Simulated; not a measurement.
Timings for SrTe: PBE, HSE06 and more

The system is a slab of composition SrTe. A run at the HSE06 level (2 atoms, 6×6×1 k mesh) needed 35 s, on one NVIDIA H100 GPU and 2 threads of an AMD EPYC 7R13 (Zen 3).

Cell: 2 atoms, edges of 5.434, 5.434 and 24.600 Å, angles of 90°, 90° and 120°. Single points with forces, stress and bands on a path, run with an electronic-structure code. Settings: a 6×6×1 k mesh; no spin polarisation.

Method  Basis        Gap (eV)  Wall time  Hardware                                            Notes
PBE     PAW, 420 eV  2.63      6.9 s      2 threads, Arm Neoverse V1
r²SCAN  PAW, 500 eV  3.22      20 s       2 threads, Arm Neoverse V1
HSE06   PAW, 420 eV  3.38      35 s       1 × NVIDIA H100 + 2 threads, AMD EPYC 7R13 (Zen 3)  also fields on a grid
PBE0    PAW, 420 eV  4.08      39 s       1 × NVIDIA H100 + 2 threads, AMD EPYC 7R13 (Zen 3)  also fields on a grid

No ratio to PBE is drawn for r²SCAN, HSE06 or PBE0, since the runs differ in hardware or settings. From PBE to HSE06 the gap goes from 2.63 to 3.38 eV. A busy host probably lengthened the runs of HSE06 and PBE0.

The starting cell is the same as above. Relaxations of the atoms and part of the cell, run with an electronic-structure code. Settings: plane waves to 420 eV with PAW; a 6×6×1 k mesh; no spin polarisation. Hardware for each run: one NVIDIA H100 GPU and 2 threads of an AMD EPYC 7R13 (Zen 3).

Method  Gap (eV)  Wall time
LDA     2.66      8.9 s
HSE06   3.39      1.8 min

No cost ratio is given, because of possibly different numbers of steps. From LDA to HSE06 the gap goes from 2.66 to 3.39 eV. A busy host probably lengthened the runs of LDA and HSE06.

The r²SCAN run was launched with:
    dft run input.yaml --threads 2 --pin off --max-ram 2764MiB --backend cpu --events-out ev --progress --plain --runs-dir out

Each time is the wall time of a single run on a shared host, where other jobs can slow it. Other jobs may have used the GPU too. The program was a development build of December 2026, and later builds may differ in speed. Gaps lie between the cell's highest filled and lowest empty level on the k mesh. Results belong to these settings; their convergence is not shown here.
